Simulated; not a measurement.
# How long does r²SCAN take for CHCl2FSi?

CHCl2FSi (SMILES F[SiH]=C(Cl)Cl) has 6 atoms, and is taken here as neutral and with spin multiplicity 1. A run at the r²SCAN-D4/def2-SVP level (87 basis functions) finished in 1.3 s, on 1 thread of an Intel Xeon 6975P-C (Granite Rapids).

Neighbour distances: C–Cl 1.74 Å, Si–F 1.60 Å, Si–C 1.77 Å, Si–H 1.43 Å. Single points, computed with an electronic-structure code. Each one ran with 1 thread of an Intel Xeon 6975P-C (Granite Rapids).
- r²SCAN-D4 (def2-SVP, 87 functions; no search from other starts): 1.3 s; energy −1347.78367 hartree, HOMO–LUMO gap 2.90 eV
- HF (STO-3G, 38 functions): 0.18 s; energy −1330.69255 hartree

No cost ratio is given, since the runs differ in settings.

The r²SCAN-D4/def2-SVP run was launched with `dft run input.yaml --threads 1 --pin off --max-ram 2610MiB --events-out events.jsonl --progress --plain --runs-dir runs`.

Times are wall-clock times, each measured once on a shared host, where other jobs can slow it. The times of the program are those of a development build of December 2026. Unless noted, its times include a search for a lower state from other starts. The results hold for the settings shown, and need not be converged.
